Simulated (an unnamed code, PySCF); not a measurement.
# The cost of calculations on C3H4F3N

C3H4F3N (SMILES N=C(CF)C(F)F) has 11 atoms, and is taken here as neutral and with spin multiplicity 1. An NMR calculation at the PBE0/pcSseg-1 level (139 basis functions) finished in PySCF.

Neighbour distances include: C–F 1.35 to 1.37 Å, C–N 1.25 Å, C–C 1.51 to 1.52 Å, N–H 1.02 Å. Single points, computed with the unnamed code. Hardware for each run: 2 threads of an Intel Xeon Platinum 8259CL (Cascade Lake).

| Method | Basis | Energy (hartree) | Wall time | Notes |
| --- | --- | --- | --- | --- |
| r²SCAN-D4 | def2-SVP (118 functions) | −470.39200 | 2.4 s | no search from other starts |
| HF | STO-3G (39 functions) | −462.34391 | 0.36 s |  |

No ratio is drawn from the two times, since the runs differ in settings.

Another geometry was used too. Neighbour distances include: C–F 1.35 to 1.37 Å, C–N 1.25 Å, C–C 1.50 to 1.53 Å, N–H 1.02 Å. NMR calculation, computed with PySCF 2.14.0 (with in-house routines). Settings: pcSseg-1 (139 functions); density fitting; PBE0. Result: mean C shielding 60.8 ppm, mean H shielding 24.33 ppm, HOMO–LUMO gap 7.08 eV.

The r²SCAN-D4/def2-SVP run was launched with `dft run input.yaml --threads 2 --pin off --max-ram 4350MiB --events-out events.jsonl --progress --plain --runs-dir runs`.

Times are wall-clock times, each measured once on a shared host, where other jobs can slow it. The unnamed code was a development build of December 2026, and later builds may differ in speed. Unless noted, its times include a search for a lower state from other starts. The results hold for the settings shown, and need not be converged.
